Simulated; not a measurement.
# C4H4BClSe: results and run times by method

C4H4BClSe (SMILES Bc1[se]ccc1Cl) has 11 atoms, and is taken here as neutral and with spin multiplicity 1. A run at the CCSD(T)/def2-SVP level (140 basis functions) took 1.7 min, on 2 threads of an AMD EPYC (Zen 3).

Neighbour distances include: C–Se 1.85 to 1.90 Å, C–Cl 1.74 Å, C–C 1.37 to 1.42 Å, B–C 1.52 Å. Single points, run with an electronic-structure code. Each run used 2 threads of an AMD EPYC (Zen 3).

| Method | Basis | Energy (hartree) | Correlation energy (hartree) | Wall time | Notes |
| --- | --- | --- | --- | --- | --- |
| MP2 | def2-TZVPP (301 functions) | −3039.05967 | −1.19585 | 42 s | 19 frozen orbitals |
| CCSD(T) | def2-SVP (140 functions) | −3038.26378 | −1.05412 | 1.7 min | 19 frozen orbitals |

No cost ratio is given, since the runs differ in settings.

Another geometry was used too. Neighbour distances include: C–Se 1.84 to 1.89 Å, C–Cl 1.71 Å, C–C 1.36 to 1.41 Å, B–C 1.52 Å. Single point, run with an electronic-structure code. Settings: def2-SVP (140 functions); no search from other starts. r²SCAN-D4 took 6.9 s on 2 threads of an AMD EPYC (Zen 3). Result: energy −3040.69664 hartree, HOMO–LUMO gap 3.35 eV.

The CCSD(T)/def2-SVP run was launched with `dft run input.yaml --threads 2 --pin off --max-ram 5220MiB --events-out events.jsonl --progress --plain --runs-dir runs`.

Times are wall-clock times, each measured once on a shared host, where other jobs can slow it. The times of the program are those of a development build of December 2026. Unless noted, its times include a search for a lower state from other starts. Results belong to these settings; their convergence is not shown here.
